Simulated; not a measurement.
# The cost of calculations on C2H8F3PSi2

C2H8F3PSi2 (SMILES FC(F)(F)[SiH](P)C[SiH3]) has 16 atoms, and is taken here as neutral and with spin multiplicity 1. A run at the CCSD(T)/def2-SVP level (164 basis functions) needed 85 s, on 2 threads of an Intel Xeon at 2.7 GHz. Every run below took under five minutes.

Neighbour distances include: Si–P 2.26 Å, Si–C 1.87 to 1.93 Å, C–F 1.35 to 1.36 Å, P–H 1.43 Å. Single points, run with an electronic-structure code. Each run used 2 threads of an Intel Xeon at 2.7 GHz.

| Method | Basis | Energy (hartree) | Correlation energy (hartree) | Wall time | Notes |
| --- | --- | --- | --- | --- | --- |
| MP2 | def2-TZVPP (393 functions) | −1299.01251 | −1.48416 | 32 s | 20 frozen orbitals |
| CCSD(T) | def2-SVP (164 functions) | −1297.99396 | −1.25376 | 85 s | 20 frozen orbitals |

No ratio is drawn from the two times, since the runs differ in settings.

Another geometry was used too. Neighbour distances include: Si–P 2.24 Å, Si–C 1.89 to 1.95 Å, C–F 1.35 Å, P–H 1.39 Å. Single point, run with an electronic-structure code. Settings: def2-SVP (164 functions); no search from other starts. r²SCAN-D4 took 6.0 s on 2 threads of an Intel Xeon at 2.7 GHz. Result: energy −1300.08050 hartree.

The CCSD(T)/def2-SVP run was launched with `dft run input.yaml --threads 2 --pin off --max-ram 5220MiB --events-out events.jsonl --progress --plain --runs-dir runs`.

Times are wall-clock times, each measured once on a shared host, where other jobs can slow it. The program was a development build of December 2026, and later builds may differ in speed. Unless noted, its times include a search for a lower state from other starts. Results belong to these settings; their convergence is not shown here.
